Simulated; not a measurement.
# MgCd3Se3 at 2 levels of theory: results, times and hardware

The system is a crystal of composition MgCd3Se3. A run at the r²SCAN level (7 atoms, 12×12×4 k mesh) finished in 2.0 min, on 1 thread of an Intel Xeon Platinum 8259CL (Cascade Lake).

Cell: 7 atoms, space group P3m1, edges of 4.125, 4.125 and 12.871 Å, angles of 90°, 90° and 120°, 27.10 Å³ per atom. Single points with forces and stress, run with an electronic-structure code. Settings: no spin polarisation. Each run used 1 thread of an Intel Xeon Platinum 8259CL (Cascade Lake).
- PBE (plane waves to 420 eV with PAW; 6×6×1 mesh): 6.2 s; gap 1.55 eV, pressure 0.0 GPa, largest force 0.059 eV/Å
- r²SCAN (plane waves to 500 eV with PAW; 12×12×4 mesh): 2.0 min; gap 0.82 eV, pressure −1.4 GPa, largest force 0.137 eV/Å

No ratio is drawn from the two times, since the runs differ in settings.

The r²SCAN run was launched with `dft run input.yaml --threads 1 --pin off --max-ram 2560MiB --backend cpu --events-out ev --progress --plain --runs-dir out`.

Times are wall-clock times, each measured once on a shared host, where other jobs can slow it. The program was a development build of December 2026, and later builds may differ in speed. Gaps are read on the k mesh, which can miss the band edges. The results hold for the settings shown, and need not be converged.
